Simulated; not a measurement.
# What r²SCAN and CCSD(T) cost for C2H4KNa

C2H4KNa has 8 atoms, and is taken here as neutral and with spin multiplicity 1. A run at the CCSD(T)/def2-SVPD level (117 basis functions) needed 40 s, on 1 thread of an Intel Xeon at 2.5 GHz (Skylake/Cascade Lake).

Neighbour distances: K–Na 3.08 Å, K–C 3.20 Å, C–C 1.33 Å, C–H 1.08 Å. Single points, run with an electronic-structure code. Settings: def2-SVPD (117 functions). Hardware for each run: 1 thread of an Intel Xeon at 2.5 GHz (Skylake/Cascade Lake).

| Method | Energy (hartree) | Correlation energy (hartree) | Wall time | Notes |
| --- | --- | --- | --- | --- |
| r²SCAN-D3(BJ)-ATM | −840.47434 | – | 15 s |  |
| HF | −838.84164 | – | 2.3 s |  |
| HSE06-D4 | −840.21345 | – | 11 s |  |
| ωB97M-V | −840.50642 | – | 38 s |  |
| ωB97X-V | −840.45000 | – | 36 s |  |
| B2PLYP | −840.20536 | – | 36 s | 8 frozen orbitals |
| MP2 | −839.19880 | −0.35711 | 5.4 s | 8 frozen orbitals |
| RPA@PBE | −839.44089 | −0.62248 | 26 s | 8 frozen orbitals |
| CCSD(T) | −839.25216 | −0.41047 | 40 s | 8 frozen orbitals |

At the same numerical settings on the same kind of machine, MP2 took about 0.14 times as long as ωB97M-V. A ratio under one can come from fewer iterations or a quieter host. No ratio to ωB97M-V is drawn for B2PLYP, RPA@PBE or CCSD(T), because of different settings, searches for a lower state or possibly different loads on the hosts. MP2 gives 87 % of the correlation energy of CCSD(T).

The CCSD(T) run was launched with `dft run job.yaml --threads 1 --pin off --max-ram 2610MiB --events-out events.jsonl --progress --plain --runs-dir runs`.

Each time is the wall time of a single run on a shared host, where other jobs can slow it. The times of the program are those of a development build of December 2026. Unless noted, its times include a search for a lower state from other starts. The results hold for the settings shown, and need not be converged.
